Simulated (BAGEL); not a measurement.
# How long does B3LYP take for GeH3S?

GeH3S has 5 atoms, and is taken here with a charge of +1 and with spin multiplicity 1. A run at the B3LYP/cc-pVTZ level (119 basis functions) finished in 22 s in BAGEL, on 1 thread of an Arm Neoverse V1. Every run below took under a minute.

Neighbour distances: Ge–S 2.21 Å, Ge–H 1.54 Å. Single points, computed with BAGEL 1.2.2. Settings: cc-pVTZ (119 functions); density fitting with qzvpp-jkfit. Each run used 1 thread of an Arm Neoverse V1.
- HF: 2.2 s; energy −2474.29820 hartree, HOMO–LUMO gap 8.41 eV
- B3LYP: 22 s; energy −2476.69124 hartree, HOMO–LUMO gap 0.93 eV
- PBE0: 10 s; energy −2476.21410 hartree, HOMO–LUMO gap 1.34 eV

No ratio to HF is drawn for B3LYP or PBE0, because of a very short run.

The B3LYP run was launched with `BAGEL_NUM_THREADS=1 BAGEL calc.json > calc.out`.

Each time is the wall time of a single run on a host shared with other jobs, which makes it rough. Results belong to these settings; their convergence is not shown here.
